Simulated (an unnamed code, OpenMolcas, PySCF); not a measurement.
# The cost of calculations on CH2ClNSi

CH2ClNSi has 6 atoms, and is taken here with a charge of +1 and with spin multiplicity 2. A run at the CCSD(T)/def2-TZVPP level (174 basis functions) finished in 46 s in the unnamed code, on one NVIDIA H100 GPU and 1 thread of an AMD EPYC 7R13 (Zen 3).

Neighbour distances: Si–Cl 2.03 Å, Si–C 1.85 Å, C–N 1.15 Å, Si–H 1.47 Å. Single points, computed with the unnamed code. Settings: def2-SVPD (107 functions); unrestricted. Each one ran with 1 thread of an Intel Xeon Platinum 8259CL (Cascade Lake).

| Method | Energy (hartree) | Correlation energy (hartree) | Wall time | Notes |
| --- | --- | --- | --- | --- |
| PBE | −842.61546 | – | 59 s |  |
| revPBE | −842.90015 | – | 50 s |  |
| r²SCAN | −842.94836 | – | 1.7 min |  |
| HF | −841.23747 | – | 97 s |  |
| HSE06 | −842.64665 | – | 56 s |  |
| PBE0 | −842.66461 | – | 35 s |  |
| ωB97M-V | −842.97041 | – | 4.2 min |  |
| B2PLYP | −842.69279 | – | 71 s | 12 frozen orbitals |
| MP2 | −841.70114 | −0.46367 | 1.8 min | 12 frozen orbitals |
| RPA@PBE | −842.05096 | −0.88209 | 90 s | 12 frozen orbitals |

No ratio to PBE is drawn for the higher levels, because of searches for a lower state.

Another geometry was used too. Neighbour distances: Si–Cl 2.05 Å, Si–C 1.86 Å, C–N 1.16 Å, Si–H 1.48 Å. The geometry need not be a minimum. Single points, computed with the unnamed code. Settings: unrestricted.

| Method | Basis | Energy (hartree) | Correlation energy (hartree) | Wall time | Hardware | Notes |
| --- | --- | --- | --- | --- | --- | --- |
| PBE | def2-TZVP (148 functions) | −842.97807 | – | 24 s | 1 thread, AMD EPYC 7R13 (Zen 3) |  |
| CCSD(T) | def2-TZVPP (174 functions) | −842.27839 | −0.67656 | 46 s | 1 × NVIDIA H100 + 1 thread, AMD EPYC 7R13 (Zen 3) | 12 frozen orbitals |

No cost ratio is given, since the runs differ in hardware and settings.

Neighbour distances: Si–Cl 2.03 Å, Si–C 1.85 Å, C–N 1.15 Å, Si–H 1.47 Å. Single points, run with OpenMolcas 26.06. Settings: def2-SVPD (107 functions); unrestricted. Each one ran with 1 thread of an Intel Xeon 6975P-C (Granite Rapids).

| Method | Energy (hartree) |
| --- | --- |
| PBE | −842.60669 |
| r²SCAN | −842.94838 |
| HF | −841.23437 |
| PBE0 | −842.66461 |

The geometry is the same as just above. Single points, run with PySCF 2.14.0. Settings: def2-SVPD (107 functions); unrestricted. Each run used 1 thread of an Arm Neoverse V2.

| Method | Energy (hartree) | Notes |
| --- | --- | --- |
| M06-L | −843.05149 |  |
| PBE0 | −842.66461 |  |
| B2PLYP | −842.69279 | 12 frozen orbitals |

The CCSD(T)/def2-TZVPP run was launched with `dft run in.yaml --threads 1 --pin off --events-out ev --progress --plain --max-ram 24576MiB --backend cuda --devices 0, --max-vram 18GiB`.

Times are wall-clock times, each measured once on a shared host, where other jobs can slow it. Other jobs may have used the GPU too. The times of the unnamed code are those of a development build of December 2026. Unless noted, its times include a search for a lower state from other starts. Results belong to these settings; their convergence is not shown here.
